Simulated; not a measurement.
# What r²SCAN and CCSD(T) cost for GeSiH4ClF

GeSiH4ClF (SMILES [F][GeH]([SiH3])[Cl]) has 8 atoms, and is taken here as neutral and with spin multiplicity 1. A run at the CCSD(T)/def2-SVP level (102 basis functions) finished in 5.1 s, on 2 threads of an Intel Xeon Platinum 8375C (Ice Lake). Every run below took under ten seconds.

Neighbour distances include: Ge–Cl 2.20 Å, Ge–Si 2.41 Å, Ge–F 1.77 Å, Ge–H 1.56 Å. Single points, run with an electronic-structure code. Each run used 2 threads of an Intel Xeon Platinum 8375C (Ice Lake).
- MP2 (def2-TZVPP, 219 functions; 20 frozen orbitals): 3.9 s; energy −2926.53736 hartree, correlation energy −0.81640 hartree
- CCSD(T) (def2-SVP, 102 functions; 20 frozen orbitals): 5.1 s; energy −2925.76023 hartree, correlation energy −0.69770 hartree

No ratio is drawn from the two times, since the runs differ in settings.

Another geometry was used too. Neighbour distances include: Ge–Cl 2.12 Å, Ge–Si 2.39 Å, Ge–F 1.79 Å, Ge–H 1.54 Å. Single point, run with an electronic-structure code. Settings: def2-SVP (102 functions); no search from other starts. r²SCAN-D4 took 1.2 s on 2 threads of an Intel Xeon Platinum 8375C (Ice Lake). Result: energy −2928.33380 hartree, HOMO–LUMO gap 5.98 eV.

The CCSD(T)/def2-SVP run was launched with `dft run input.yaml --threads 2 --pin off --max-ram 4350MiB --events-out events.jsonl --progress --plain --runs-dir runs`.

Each time is the wall time of a single run on a host shared with other jobs, which makes it rough. The times of the program are those of a development build of December 2026. Unless noted, its times include a search for a lower state from other starts. The results hold for the settings shown, and need not be converged.
